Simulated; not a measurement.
# The cost of calculations on C4H12HfO4

C4H12HfO4 has 21 atoms, and is taken here with a charge of +1 and with spin multiplicity 2. A run at the PBE0-D4/def2-TZVP level (360 basis functions) finished in 3.7 min, on 4 threads of an Arm Neoverse N1.

Neighbour distances: Hf–O 1.95 Å, C–O 1.39 Å, C–H 1.11 to 1.12 Å. Single points, run with an electronic-structure code. Settings: def2-TZVP (360 functions); unrestricted; no search from other starts; core potential. Each run used 4 threads of an Arm Neoverse N1.
- LDA (started from an earlier run): 25 s; energy −504.89543 hartree
- PBE-D4 (started from an earlier run): 46 s; energy −508.16079 hartree
- PBE0-D4: 3.7 min; energy −508.11567 hartree

No ratio to PBE-D4 is drawn for PBE0-D4, since the runs differ in settings.

The PBE0-D4 run was launched with `dft run in.yaml --threads 4 --pin off --events-out ev --progress --plain --max-ram 4787MiB`.

Times are wall-clock times, each measured once on a host shared with other jobs, which makes it rough. The times of the program are those of a development build of December 2026. Results belong to these settings; their convergence is not shown here.
